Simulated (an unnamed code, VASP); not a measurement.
# The cost of calculations on Ba2Sr3Ti5O15

The system is an interface cell of composition Ba2Sr3Ti5O15. A run at the HSE06 level (25 atoms, 4×4×1 k mesh) needed 99 s in the unnamed code, on 7 threads of an Arm Neoverse V2.

Cell: 25 atoms, edges of 3.891, 3.891 and 19.952 Å, angles of 90°. Single points with forces, populations and analysis of states, run with the unnamed code. Settings: a 4×4×1 k mesh; no spin polarisation. Each one ran with 7 threads of an Arm Neoverse V2.
- r²SCAN (plane waves to 500 eV with PAW): 8.9 s; gap 2.27 eV, largest force 0.060 eV/Å
- HSE06 (plane waves to 420 eV with PAW): 99 s; gap 3.34 eV, largest force 0.241 eV/Å

No ratio is drawn from the two times, since the runs differ in settings.

The cell is the same as above. Single points with forces and stress, computed with VASP 6.6.1. Settings: no spin polarisation. Each run used 1 MPI rank on an Intel Xeon.
- PBEsol (plane waves to 520 eV with PAW (Ba_sv, O, Sr_sv, Ti_sv); 5×5×1 mesh; also fields on a grid): gap 2.00 eV, largest force 0.061 eV/Å
- r²SCAN (plane waves to 580 eV with PAW (Ba_sv, O, Sr_sv, Ti_sv); 4×4×1 mesh): gap 2.27 eV, largest force 0.104 eV/Å

r²SCAN includes a first step with PBE.

The HSE06 run was launched with `dft run in.yaml --threads 7 --pin off --max-ram 13300MiB --runs-dir r --events-out ev --progress --plain`.

Each time is the wall time of a single run on a host shared with other jobs, which makes it rough. The unnamed code was a development build of December 2026, and later builds may differ in speed. Gaps lie between the cell's highest filled and lowest empty level on the k mesh. The results hold for the settings shown, and need not be converged.
